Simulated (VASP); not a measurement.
# Timings for Ge3Si13: PBEsol and HSE06

The system is a periodic cell of composition Ge3Si13. A run at the HSE06 level (64 atoms, 1×1×1 k mesh) needed 8.5 min in VASP, on one NVIDIA H100 GPU and 1 MPI rank on an AMD EPYC 7R13 (Zen 3).

Cell: 64 atoms, space group P1, edges of 10.946 Å, angles of 90°, 20.49 Å³ per atom. Single points with forces and stress, run with VASP 6.6.1. Settings: plane waves to 520 eV with PAW (Ge_d, Si); no spin polarisation.

| Method | k mesh | Gap (eV) | Pressure (GPa) | Largest force (eV/Å) | Wall time | Hardware | Notes |
| --- | --- | --- | --- | --- | --- | --- | --- |
| PBEsol | 1×1×1 shifted | 0.99 | 0.0 | 0.085 | 46 min | 1 MPI rank, Intel Xeon Platinum 8259CL (Cascade Lake) | symmetry off |
| HSE06 | 1×1×1 | 1.21 | 0.8 | 0.109 | 8.5 min | 1 × NVIDIA H100 + 1 MPI rank, AMD EPYC 7R13 (Zen 3) | PRECFOCK = Fast; also fields on a grid |

No cost ratio is given, since the runs differ in hardware and settings. The time of HSE06 includes a first step with PBE, which took 90 s.

Each step of the HSE06 run was launched with `mpirun -np 1 vasp_gam > vasp.out`.

Times are wall-clock times, each measured once on a host shared with other jobs, which makes it rough. Other jobs may have used the GPU too. Gaps are read on the k mesh, which can miss the band edges. The results hold for the settings shown, and need not be converged.
